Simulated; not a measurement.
How long does RPA@PBE take for Na4H5?

Na4H5 has 9 atoms, and is taken here with a charge of −1 and with spin multiplicity 3, which need not be its ground state. A run at the RPA@PBE/def2-TZVPD level (185 basis functions) needed 12 s, on 4 threads of an Intel Xeon at 2.5 GHz, building on an earlier run.

Neighbour distances: Na–Na 4.04 Å, Na–H 2.02 to 2.39 Å, H–H 0.77 Å. No bond of normal length joins Na4H3 and H2, which come within 2.58 Å. Single points, computed with an electronic-structure code. Settings: def2-TZVPD (185 functions); unrestricted; no search from other starts; started from an earlier run. Hardware for each run: 4 threads of an Intel Xeon at 2.5 GHz.

Method      Energy (hartree)  Correlation energy (hartree)  Wall time  Notes
LDA         −648.66973        –                             3.2 s
PBE-D4      −651.67347        –                             5.5 s
r²SCAN-D4   −652.01172        –                             11 s
PBE0-D4     −651.73450        –                             9.5 s
r²SCAN0-D4  −651.98300        –                             16 s
ωB97X-V     −651.99437        –                             23 s
PBE-QIDH    −651.56904        –                             13 s       4 frozen orbitals
RPA@PBE     −651.51588        −1.25564                      12 s       4 frozen orbitals

No ratio to PBE-D4 is drawn for the higher levels, because of a start from an earlier run. The highest filled level lies above zero in at least one run, where the extra charge is then held only by the finite basis.

The RPA@PBE run was launched with:
    dft run in.yaml --threads 4 --pin off --events-out ev --progress --plain --max-ram 3916MiB

Times are wall-clock times, each measured once on a host shared with other jobs, which makes it rough. The program was a development build of December 2026, and later builds may differ in speed. Results belong to these settings; their convergence is not shown here.
